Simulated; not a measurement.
# ThOsSi3 at 3 levels of theory: results, times and hardware

The system is a crystal of composition ThOsSi3. A run at the B3LYP level (5 atoms, 6×6×6 k mesh) finished in 52 s, on 8 threads of an Arm Neoverse V2. Every run below took under five minutes.

Cell: 5 atoms, space group I4mm, edges of 5.820 Å, angles of 137.1°, 137.1° and 62.2°, 18.02 Å³ per atom. Single points with forces, stress and populations, computed with an electronic-structure code. Settings: a 6×6×6 k mesh; no spin polarisation. Hardware for each run: 8 threads of an Arm Neoverse V2.
- PBE (plane waves to 420 eV with PAW; also fields on a grid): 1.5 s; no gap, pressure −0.1 GPa, largest force 0.059 eV/Å
- B3LYP (plane waves to 420 eV with PAW; also DOS): 52 s; no gap, pressure 3.1 GPa, largest force 0.316 eV/Å
- r²SCAN50 (plane waves to 500 eV with PAW; also DOS): 82 s; no gap, pressure −6.5 GPa, largest force 0.759 eV/Å

No ratio to PBE is drawn for B3LYP or r²SCAN50, since the runs differ in settings.

The B3LYP run was launched with `dft run input.yaml --threads 8 --pin off --max-ram 12288MiB --backend cpu --events-out ev --progress --plain --runs-dir out`.

Each time is the wall time of a single run on a shared host, where other jobs can slow it. The times of the program are those of a development build of December 2026. The results hold for the settings shown, and need not be converged.
